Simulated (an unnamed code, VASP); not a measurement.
# Timings for Mg31SbO32: HSE06

The system is a supercell of composition Mg31SbO32 with a charge of +1 per cell. A run at the HSE06 level (64 atoms, 1×1×1 shifted k mesh) took 11 s in the unnamed code, on one NVIDIA GB200 GPU and 8 threads of an Arm Neoverse V2.

Cell: 64 atoms, edges of 8.429 Å, angles of 90°, 9.36 Å³ per atom. Single point with forces, populations and analysis of states, computed with the unnamed code. Settings: plane waves to 420 eV with PAW; a 1×1×1 shifted k mesh; no spin polarisation; symmetry off. HSE06 took 11 s on one NVIDIA GB200 GPU and 8 threads of an Arm Neoverse V2. Result: gap 4.62 eV, largest force 0.111 eV/Å.

The cell is the same as above. Single point with forces and stress, run with VASP 6.6.1. Settings: plane waves to 520 eV with PAW (Mg, O, Sb); a 1×1×1 shifted k mesh; no spin polarisation; symmetry off; PBEsol with 1 MPI rank on an Intel Xeon Platinum 8259CL (Cascade Lake). Result: largest force 0.067 eV/Å.

The HSE06 run was launched with `dft run in.yaml --threads 8 --pin off --max-ram 118750MiB --runs-dir r --events-out ev --progress --plain --backend cuda --devices 0, --max-vram 170GiB`.

Times are wall-clock times, each measured once on a shared host, where other jobs can slow it. Other jobs may have used the GPU too. The unnamed code was a development build of December 2026, and later builds may differ in speed. Gaps lie between the cell's highest filled and lowest empty level on the k mesh. The 1×1×1 mesh is coarse, and a denser one would cost more. The results hold for the settings shown, and need not be converged.
